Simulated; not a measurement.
SrGa2 at 4 levels of theory: results, times and hardware

The system is a crystal of composition SrGa2. A run at the HSE06 level (3 atoms, 4×4×3 k mesh) needed 43 s, on 1 thread of an Intel Xeon at 2.6 GHz (Ice Lake).

Starting cell: 3 atoms, space group P6/mmm, edges of 4.308, 4.308 and 4.801 Å, angles of 90°, 90° and 120°, 25.72 Å³ per atom. Relaxations of cell and atoms, computed with an electronic-structure code. Settings: no spin polarisation.

Method  Basis                         k mesh    Relaxed volume (Å³/atom)  Gap (eV)  Wall time  Hardware                     Notes
PBE     PAW, 420 eV                   12×12×10  26.34                     none      57 s       1 thread, Arm Neoverse V1    also fields on a grid
PBEsol  PAW (an earlier set), 420 eV  9×9×7     25.00                     none      20 s       2 threads, AMD EPYC (Zen 3)  also populations and field gradients
r²SCAN  PAW, 500 eV                   12×12×10  25.68                     none      78 s       1 thread, Arm Neoverse V2

No ratio to PBE is drawn for r²SCAN, since the runs differ in hardware and settings.

The cell is the same as at the start above. Single points with forces, stress and populations, run with an electronic-structure code. Settings: no spin polarisation.

Method  Basis              k mesh  Gap (eV)  Pressure (GPa)  Wall time  Hardware                                       Notes
PBEsol  all-electron LAPW  8×8×6   none      −1.1            38 s       1 thread, Intel Xeon Platinum 8175M (Skylake)
HSE06   PAW, 420 eV        4×4×3   none      0.4             43 s       1 thread, Intel Xeon at 2.6 GHz (Ice Lake)     also field gradients

No cost ratio is given, since the runs differ in hardware and settings.

The HSE06 run was launched with:
    dft run input.yaml --threads 1 --pin off --max-ram 2560MiB --backend cpu --events-out ev --progress --plain --runs-dir out

Times are wall-clock times, each measured once on a shared host, where other jobs can slow it. The program was a development build of December 2026, and later builds may differ in speed. The results hold for the settings shown, and need not be converged.
